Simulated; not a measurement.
# C3HFSe at 2 levels of theory: results, times and hardware

C3HFSe (SMILES FC#CC=[Se]) has 6 atoms, and is taken here as neutral and with spin multiplicity 3, which need not be its ground state. A run at the r²SCAN-D4/def2-SVP level (93 basis functions) took 6.3 s, on 1 thread of an Arm Neoverse V1.

Neighbour distances: C–Se 1.86 Å, C–F 1.29 Å, C–C 1.22 to 1.36 Å, C–H 1.08 Å. Single points, run with an electronic-structure code. Settings: unrestricted. Hardware for each run: 1 thread of an Arm Neoverse V1.
- r²SCAN-D4 (def2-SVP, 93 functions; no search from other starts): 6.3 s; energy −2615.57126 hartree
- HF (STO-3G, 39 functions): 1.4 s; energy −2584.24224 hartree

No ratio is drawn from the two times, since the runs differ in settings. ⟨S²⟩ of the unrestricted determinant reaches 2.31, against 2.00 for a pure spin state.

The r²SCAN-D4/def2-SVP run was launched with `dft run input.yaml --threads 1 --pin off --max-ram 2610MiB --events-out events.jsonl --progress --plain --runs-dir runs`.

Times are wall-clock times, each measured once on a host shared with other jobs, which makes it rough. The times of the program are those of a development build of December 2026. Unless noted, its times include a search for a lower state from other starts. Results belong to these settings; their convergence is not shown here.
